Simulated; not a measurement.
# How long does CCSD(T) take for SnGeSiH5F?

SnGeSiH5F (SMILES F[SiH2][Sn][GeH3]) has 9 atoms, and is taken here as neutral and with spin multiplicity 1. A run at the CCSD(T)/def2-SVP level (115 basis functions) finished in 11 s, on 2 threads of an Intel Xeon 6975P-C (Granite Rapids). Every run below took under a minute.

Neighbour distances include: Sn–Ge 2.69 Å, Sn–Si 2.64 Å, Si–F 1.64 Å, Ge–H 1.54 Å. Single points, run with an electronic-structure code. Settings: core potential. Each run used 2 threads of an Intel Xeon 6975P-C (Granite Rapids).

| Method | Basis | Energy (hartree) | Correlation energy (hartree) | HOMO–LUMO gap (eV) | Dipole (D) | Wall time | Notes |
| --- | --- | --- | --- | --- | --- | --- | --- |
| PBE0 | def2-TZVPD (238 functions) | −2683.27419 | – | 3.17 | 1.85 | 8.1 s | also forces |
| MP2 | def2-TZVPP (241 functions) | −2681.05175 | −0.94459 | – | – | 6.0 s | 19 frozen orbitals |
| CCSD(T) | def2-SVP (115 functions) | −2680.26843 | −0.66946 | – | – | 11 s | 19 frozen orbitals |

No ratio to PBE0/def2-TZVPD is drawn for MP2/def2-TZVPP or CCSD(T)/def2-SVP, since the runs differ in settings.

Another geometry was used too. Neighbour distances include: Sn–Ge 2.63 Å, Sn–Si 2.61 Å, Si–F 1.63 Å, Ge–H 1.51 to 1.52 Å. Single point, run with an electronic-structure code. Settings: def2-SVP (115 functions); no search from other starts; core potential. r²SCAN-D4 took 1.3 s on 2 threads of an Intel Xeon 6975P-C (Granite Rapids). Result: energy −2683.24248 hartree, HOMO–LUMO gap 1.73 eV.

The CCSD(T)/def2-SVP run was launched with `dft run input.yaml --threads 2 --pin off --max-ram 4350MiB --events-out events.jsonl --progress --plain --runs-dir runs`.

Each time is the wall time of a single run on a host shared with other jobs, which makes it rough. The times of the program are those of a development build of December 2026. Unless noted, its times include a search for a lower state from other starts. Results belong to these settings; their convergence is not shown here.
